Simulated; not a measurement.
# What PBE and CCSD(T) cost for InNHF2

InNHF2 has 5 atoms, and is taken here as neutral and with spin multiplicity 2. A run at the CCSD(T)/def2-SVP level (73 basis functions) took 20 s, on 1 thread of an Arm Neoverse V2. Every run below took under a minute.

Neighbour distances: In–F 1.95 Å, In–N 2.08 Å, N–H 1.04 Å. Single points, computed with an electronic-structure code. Settings: def2-SVP (73 functions); unrestricted; core potential. Each run used 1 thread of an Arm Neoverse V2.

| Method | Energy (hartree) | Correlation energy (hartree) | Wall time | Notes |
| --- | --- | --- | --- | --- |
| BLYP | −444.86746 | – | 2.7 s |  |
| PBE | −444.68775 | – | 2.8 s |  |
| r²SCAN | −444.89707 | – | 6.6 s |  |
| HF | −442.90001 | – | 1.6 s |  |
| B3LYP | −444.99949 | – | 3.6 s |  |
| PBE0-D4 | −444.68408 | – | 3.6 s |  |
| ωB97M-V | −444.81007 | – | 16 s |  |
| B2PLYP | −444.46569 | – | 5.1 s | 7 frozen orbitals |
| MP2 | −443.49356 | −0.59355 | 1.4 s | 7 frozen orbitals |
| RPA@PBE | −443.75419 | −0.92210 | 4.8 s | 7 frozen orbitals |
| CCSD(T) | −443.52510 | −0.62509 | 20 s | 7 frozen orbitals |

No ratio to PBE is drawn for the higher levels, because of different settings or searches for a lower state. MP2 gives 95 % of the correlation energy of CCSD(T).

The CCSD(T) run was launched with `dft run run.yaml --threads 1 --pin off --max-ram 3480MiB --events-out events.jsonl --progress --plain --runs-dir runs`.

Each time is the wall time of a single run on a host shared with other jobs, which makes it rough. The times of the program are those of a development build of December 2026. Unless noted, its times include a search for a lower state from other starts. The results hold for the settings shown, and need not be converged.
